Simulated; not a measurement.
# The cost of calculations on BHCl2F

BHCl2F has 5 atoms, and is taken here as neutral and with spin multiplicity 2. A geometry optimisation at the PBE0/6-31G* level (70 basis functions) took 94 s, on 2 threads of an Intel Xeon Platinum 8259CL (Cascade Lake). Every run below took under five minutes.

Neighbour distances at the start: B–Cl 1.73 Å, B–H 1.19 Å. No bond of normal length joins BHCl2 and F, which come within 2.11 Å. Geometry optimisation, run with an electronic-structure code. Settings: 6-31G* (70 functions); unrestricted. PBE0 took 94 s on 2 threads of an Intel Xeon Platinum 8259CL (Cascade Lake). Result: energy −1045.21383 hartree, dipole 1.40 D.

Neighbour distances at the start: B–Cl 1.75 Å, B–H 1.19 Å. No bond of normal length joins BHCl2 and F, which come within 2.13 Å. Geometry optimisation, computed with an electronic-structure code. Settings: def2-SVP (69 functions); unrestricted. HF took 31 s on 1 thread of an Arm Neoverse V1. Result: energy −1043.31996 hartree, dipole 0.83 D.

The PBE0/6-31G* run was launched with `dft run input.yaml --threads 2 --pin off --max-ram 3072MiB --backend cpu --events-out ev --progress --plain --runs-dir out`.

Times are wall-clock times, each measured once on a host shared with other jobs, which makes it rough. The times of the program are those of a development build of December 2026. Unless noted, its times include a search for a lower state from other starts. The results hold for the settings shown, and need not be converged.
